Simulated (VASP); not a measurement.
# Timings for Fe5: PBE and r²SCAN

The system is a slab of composition Fe5. A run at the r²SCAN level (5 atoms, 6×6×1 k mesh) needed 10 min in VASP, with 1 MPI rank on an Intel Xeon.

Cell: 5 atoms, edges of 2.870, 2.870 and 15.740 Å, angles of 90°. Single points with forces, stress and populations, run with VASP 6.6.1. Settings: a 6×6×1 k mesh; spin-polarised. Hardware for each run: 1 MPI rank on an Intel Xeon.
- PBE (plane waves to 520 eV with PAW (Fe)): 4.1 min; no gap, largest force 0.455 eV/Å, net moment 13.27 μB
- r²SCAN (plane waves to 580 eV with PAW (Fe)): 10 min; no gap, largest force 0.549 eV/Å, net moment 14.31 μB

No cost ratio is given, since the runs differ in settings. The time of r²SCAN includes a first step with PBE, which took 4.0 min.

Each step of the r²SCAN run was launched with `mpirun -np 1 vasp_std > vasp.out`.

Each time is the wall time of a single run on a host shared with other jobs, which makes it rough. Results belong to these settings; their convergence is not shown here.
